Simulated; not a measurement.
# What r²SCAN and PBE0 cost for C3H6BCl2N

C3H6BCl2N (SMILES Cl[B-]1(Cl)CCC=[NH+]1) has 13 atoms, and is taken here as neutral and with spin multiplicity 3, which need not be its ground state. A run at the PBE0/def2-SVPD level (202 basis functions) finished in 41 s, on 2 threads of an Intel Xeon at 2.7 GHz. Every run below took under a minute.

Neighbour distances include: B–Cl 1.86 to 1.87 Å, C–N 1.28 Å, C–C 1.49 to 1.55 Å, B–N 1.60 Å. Single point, run with an electronic-structure code. Settings: def2-SVPD (202 functions); unrestricted. PBE0 took 41 s on 2 threads of an Intel Xeon at 2.7 GHz. Result: energy −1116.93522 hartree.

Another geometry was used too. Neighbour distances include: B–Cl 1.83 to 1.84 Å, C–N 1.27 Å, C–C 1.47 to 1.54 Å, B–N 1.57 Å. Single point, run with an electronic-structure code. Settings: def2-SVP (136 functions); unrestricted; no search from other starts. r²SCAN-D4 took 5.4 s on 2 threads of an Intel Xeon at 2.7 GHz. Result: energy −1117.28045 hartree.

The PBE0/def2-SVPD run was launched with `dft run input.yaml --threads 2 --pin off --max-ram 5220MiB --events-out events.jsonl --progress --plain --runs-dir runs`.

Each time is the wall time of a single run on a host shared with other jobs, which makes it rough. The times of the program are those of a development build of December 2026. Unless noted, its times include a search for a lower state from other starts. The results hold for the settings shown, and need not be converged.
